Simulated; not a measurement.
# C2H7ISi: results and run times by method

C2H7ISi (SMILES CC([SiH3])I) has 11 atoms, and is taken here as neutral and with spin multiplicity 1. A run at the CCSD(T)/def2-TZVPP level (252 basis functions) needed 4.4 min, on 4 threads of an Arm Neoverse V1. Every run below took under five minutes.

Neighbour distances include: C–I 2.16 Å, Si–C 1.88 Å, C–C 1.51 Å, Si–H 1.48 to 1.49 Å. Single points, computed with an electronic-structure code. Settings: core potential. Each one ran with 4 threads of an Arm Neoverse V1.

| Method | Basis | Energy (hartree) | Correlation energy (hartree) | HOMO–LUMO gap (eV) | Dipole (D) | Wall time | Notes |
| --- | --- | --- | --- | --- | --- | --- | --- |
| PBE-D4 | def2-TZVPP (252 functions) | −667.38706 | – | 4.14 | 1.61 | 3.1 s | also forces |
| r²SCAN-D4 | def2-TZVPP (252 functions) | −667.70058 | – | 4.61 | 1.75 | 6.5 s | also forces |
| PBE0-D4 | def2-TZVPP (252 functions) | −667.45865 | – | 6.17 | – | 4.8 s |  |
| ωB97M-V | def2-TZVPP (252 functions) | −667.56656 | – | 10.23 | 1.64 | 16 s | also forces |
| ωB97X-V | def2-TZVPP (252 functions) | −667.58313 | – | 10.52 | – | 11 s |  |
| B2PLYP | def2-TZVPP (252 functions) | −667.29303 | – | – | – | 9.0 s | 11 frozen orbitals |
| MP2 | def2-QZVPP (476 functions) | −666.64224 | −1.18664 | – | – | 36 s | 11 frozen orbitals |
| CCSD(T) | def2-TZVPP (252 functions) | −666.46931 | −1.02783 | – | – | 4.4 min | 11 frozen orbitals |

On like hardware and at like settings, r²SCAN-D4/def2-TZVPP took about 2.1 times as long as PBE-D4/def2-TZVPP, and ωB97M-V/def2-TZVPP about 5.2 times. No ratio to PBE-D4/def2-TZVPP is drawn for the other higher levels, since the runs differ in settings.

The CCSD(T)/def2-TZVPP run was launched with `dft run in.yaml --threads 4 --pin off --events-out ev --progress --plain --max-ram 10444MiB`.

Times are wall-clock times, each measured once on a shared host, where other jobs can slow it. The times of the program are those of a development build of December 2026. Unless noted, its times include a search for a lower state from other starts. Results belong to these settings; their convergence is not shown here.
